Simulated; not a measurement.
# C2H10InN: results and run times by method

C2H10InN (SMILES C[NH2+][InH2-][CH3]) has 14 atoms, and is taken here as neutral and with spin multiplicity 1. A run at the CCSD(T)/def2-SVP level (118 basis functions) finished in 16 s, on 2 threads of an Arm Neoverse V2. Every run below took under a minute.

Neighbour distances include: In–N 2.40 Å, In–C 2.18 Å, C–N 1.46 Å, In–H 1.75 Å. Single points, computed with an electronic-structure code. Settings: core potential. Hardware for each run: 2 threads of an Arm Neoverse V2.
- MP2 (def2-TZVPP, 283 functions; 7 frozen orbitals): 6.6 s; energy −326.14717 hartree, correlation energy −0.89829 hartree
- CCSD(T) (def2-SVP, 118 functions; 7 frozen orbitals): 16 s; energy −325.75141 hartree, correlation energy −0.66232 hartree

No cost ratio is given, since the runs differ in settings.

Another geometry was used too. Neighbour distances include: In–N 2.38 Å, In–C 2.20 Å, C–N 1.46 Å, In–H 1.71 Å. Single point, run with an electronic-structure code. Settings: def2-SVP (118 functions); no search from other starts; core potential. r²SCAN-D4 took 3.9 s on 2 threads of an AMD EPYC 7R43 (Zen 3). Result: energy −326.96829 hartree, HOMO–LUMO gap 5.89 eV.

The CCSD(T)/def2-SVP run was launched with `dft run input.yaml --threads 2 --pin off --max-ram 5220MiB --events-out events.jsonl --progress --plain --runs-dir runs`.

Times are wall-clock times, each measured once on a shared host, where other jobs can slow it. The times of the program are those of a development build of December 2026. Unless noted, its times include a search for a lower state from other starts. The results hold for the settings shown, and need not be converged.
